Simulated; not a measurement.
# Timings for ZrHClF4: r²SCAN and BHLYP

ZrHClF4 has 7 atoms, and is taken here as neutral and with spin multiplicity 1. A geometry optimisation at the BHLYP-D4/def2-SVP level (110 basis functions) took 52 s, on 2 threads of an Intel Xeon 6975P-C (Granite Rapids).

Neighbour distances at the start: Zr–Cl 2.68 Å, Zr–F 1.87 Å, F–H 0.91 Å. No bond of normal length joins ZrClF3 and HF, which come within 2.63 Å. Geometry optimisation, computed with an electronic-structure code. Settings: def2-SVP (110 functions); core potential. BHLYP-D4 took 52 s on 2 threads of an Intel Xeon 6975P-C (Granite Rapids). Result: energy −906.88507 hartree, dipole 2.77 D.

Neighbour distances at the start: Zr–Cl 2.49 Å, Zr–F 1.89 Å, F–H 0.93 Å. No bond of normal length joins ZrClF3 and HF, which come within 2.57 Å. Geometry optimisation, computed with an electronic-structure code. Settings: def2-SVP (110 functions); core potential. r²SCAN took 54 s on 4 threads of an Arm Neoverse V2. Result: energy −906.95826 hartree, dipole 2.08 D.

The BHLYP-D4 run was launched with `dft run input.yaml --threads 2 --pin off --max-ram 3072MiB --backend cpu --events-out ev --progress --plain --runs-dir out`.

Times are wall-clock times, each measured once on a shared host, where other jobs can slow it. The program was a development build of December 2026, and later builds may differ in speed. Unless noted, its times include a search for a lower state from other starts. The results hold for the settings shown, and need not be converged.
